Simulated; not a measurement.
# What PBE and PBE0 cost for CH5InO

CH5InO has 8 atoms, and is taken here as neutral and with spin multiplicity 3, which need not be its ground state. A run at the PBE0-D4/def2-TZVP level (142 basis functions) took 7.5 s, on 4 threads of an Arm Neoverse V1. Every run below took under ten seconds.

Neighbour distances: In–O 2.00 Å, C–O 1.41 Å, In–H 1.71 to 1.72 Å, C–H 1.10 Å. Single points, run with an electronic-structure code. Settings: def2-TZVP (142 functions); unrestricted; no search from other starts; core potential. Hardware for each run: 4 threads of an Arm Neoverse V1.

| Method | Energy (hartree) | Wall time | Notes |
| --- | --- | --- | --- |
| PBE-D4 | −306.20122 | 2.6 s | started from an earlier run |
| r²SCAN-D4 | −306.34404 | 9.5 s | started from an earlier run |
| PBE0-D4 | −306.19859 | 7.5 s |  |

No ratio to PBE-D4 is drawn for r²SCAN-D4 or PBE0-D4, because of different settings or a start from an earlier run.

The PBE0-D4 run was launched with `dft run in.yaml --threads 4 --pin off --events-out ev --progress --plain --max-ram 3916MiB`.

Times are wall-clock times, each measured once on a host shared with other jobs, which makes it rough. The program was a development build of December 2026, and later builds may differ in speed. The results hold for the settings shown, and need not be converged.
